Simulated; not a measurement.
Timings for C2H2P2: HF and r²SCAN

C2H2P2 (SMILES C12C3P1#P23) has 6 atoms, and is taken here as neutral and with spin multiplicity 1. A run at the r²SCAN-D4/def2-SVP level (74 basis functions) needed 1.8 s, on 1 thread of an Arm Neoverse V2. Every run below took under ten seconds.

Neighbour distances: P–P 2.18 Å, C–P 1.83 Å, C–C 1.47 Å, C–H 1.07 Å. Single points, computed with an electronic-structure code. Hardware for each run: 1 thread of an Arm Neoverse V2.

Method     Basis                    Energy (hartree)  Wall time  Notes
r²SCAN-D4  def2-SVP (74 functions)  −759.68456        1.8 s      no search from other starts
HF         STO-3G (30 functions)    −749.68857        0.14 s

No ratio is drawn from the two times, since the runs differ in settings.

The r²SCAN-D4/def2-SVP run was launched with:
    dft run input.yaml --threads 1 --pin off --max-ram 2610MiB --events-out events.jsonl --progress --plain --runs-dir runs

Each time is the wall time of a single run on a host shared with other jobs, which makes it rough. The program was a development build of December 2026, and later builds may differ in speed. Unless noted, its times include a search for a lower state from other starts. Results belong to these settings; their convergence is not shown here.
